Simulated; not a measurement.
What PBE and PBE0 cost for Ga7P8H26

Ga7P8H26 has 41 atoms, and is taken here with a charge of +1 and with spin multiplicity 3, which need not be its ground state. A run at the PBE0-D4/def2-SVP level (498 basis functions) needed 37 s, on one NVIDIA H100 GPU and 2 threads of an AMD EPYC 7R13 (Zen 3).

Neighbour distances: Ga–P 2.35 to 2.45 Å, Ga–H 1.55 to 1.56 Å, P–H 1.42 Å. Single points, run with an electronic-structure code. Settings: def2-SVP (498 functions); unrestricted; no search from other starts; density fitting. Each run used one NVIDIA H100 GPU and 2 threads of an AMD EPYC 7R13 (Zen 3).

Method   Energy (hartree)  Wall time  Notes
PBE      −16214.32364      18 s       also forces
PBE0-D4  −16214.95593      37 s

No cost ratio is given, since the runs differ in settings.

The PBE0-D4 run was launched with:
    dft run in.yaml --threads 2 --pin off --events-out ev --progress --plain --max-ram 32768MiB --backend cuda --devices 0, --max-vram 18GiB

Each time is the wall time of a single run on a host shared with other jobs, which makes it rough. Other jobs may have used the GPU too. The times of the program are those of a development build of December 2026. Results belong to these settings; their convergence is not shown here.
